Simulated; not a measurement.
# C2H2FGaMg at 2 levels of theory: results, times and hardware

C2H2FGaMg has 7 atoms, and is taken here as neutral and with spin multiplicity 1. A run at the r²SCAN-D4/def2-SVP level (102 basis functions) needed 2.2 s, on 2 threads of an Arm Neoverse V2. Every run below took under ten seconds.

Neighbour distances include: Mg–Ga 3.24 Å, Ga–F 2.19 Å, Ga–C 2.26 Å, Mg–F 1.91 Å. Single points, computed with an electronic-structure code. Each run used 2 threads of an Arm Neoverse V2.

| Method | Basis | Energy (hartree) | Wall time | Notes |
| --- | --- | --- | --- | --- |
| r²SCAN-D4 | def2-SVP (102 functions) | −2301.60848 | 2.2 s | no search from other starts |
| HF | STO-3G (44 functions) | −2271.87256 | 1.0 s |  |

No ratio is drawn from the two times, since the runs differ in settings.

The r²SCAN-D4/def2-SVP run was launched with `dft run input.yaml --threads 2 --pin off --max-ram 4350MiB --events-out events.jsonl --progress --plain --runs-dir runs`.

Times are wall-clock times, each measured once on a host shared with other jobs, which makes it rough. The program was a development build of December 2026, and later builds may differ in speed. Unless noted, its times include a search for a lower state from other starts. Results belong to these settings; their convergence is not shown here.
